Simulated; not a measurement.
# Si3H4Te: results and run times by method

Si3H4Te (SMILES [Si]=[SiH][Te][SiH3]) has 8 atoms, and is taken here as neutral and with spin multiplicity 1. A run at the r²SCAN-D4/def2-SVP level (100 basis functions) took 0.93 s, on 2 threads of an Intel Xeon 6975P-C (Granite Rapids). Every run below took under ten seconds.

Neighbour distances: Si–Te 2.44 to 2.56 Å, Si–Si 2.18 Å, Si–H 1.45 to 1.48 Å. Single points, run with an electronic-structure code. Hardware for each run: 2 threads of an Intel Xeon 6975P-C (Granite Rapids).

| Method | Basis | Energy (hartree) | HOMO–LUMO gap (eV) | Wall time | Notes |
| --- | --- | --- | --- | --- | --- |
| r²SCAN-D4 | def2-SVP (100 functions) | −1138.59082 | 1.30 | 0.93 s | no search from other starts; core potential |
| HF | STO-3G (58 functions) | −7406.17550 | – | 0.46 s |  |

No ratio is drawn from the two times, since the runs differ in settings.

The r²SCAN-D4/def2-SVP run was launched with `dft run input.yaml --threads 2 --pin off --max-ram 4350MiB --events-out events.jsonl --progress --plain --runs-dir runs`.

Times are wall-clock times, each measured once on a shared host, where other jobs can slow it. The times of the program are those of a development build of December 2026. Unless noted, its times include a search for a lower state from other starts. Results belong to these settings; their convergence is not shown here.
